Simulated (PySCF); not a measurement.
# C3H5N3OSe: results and run times by method

C3H5N3OSe (SMILES NC=O.c1cn[se]n1) has 13 atoms, and is taken here as neutral and with spin multiplicity 1. An NMR calculation at the PBE0/pcSseg-1 level (185 basis functions) finished in 65 s in PySCF, on 1 thread of an Arm Neoverse N1.

Neighbour distances include: N–Se 1.76 to 1.78 Å, C–O 1.21 Å, C–N 1.30 to 1.33 Å, C–C 1.41 Å. No bond of normal length joins C2H2N2Se and CH3NO, which come within 1.88 Å. NMR calculations, computed with PySCF 2.14.0 (with in-house routines). Settings: density fitting. Each run used 1 thread of an Arm Neoverse N1.

| Method | Basis | Mean C shielding (ppm) | Mean H shielding (ppm) | HOMO–LUMO gap (eV) | Wall time | Notes |
| --- | --- | --- | --- | --- | --- | --- |
| B97-2 | STO-3G (58 functions) | 121.5 | 25.55 | 4.82 | 14 s |  |
| PBE0 | pcSseg-1 (185 functions) | 29.0 | 23.22 | 5.82 | 65 s | also field gradients |

No ratio is drawn from the two times, since the runs differ in settings.

Times are wall-clock times, each measured once on a shared host, where other jobs can slow it. Results belong to these settings; their convergence is not shown here.
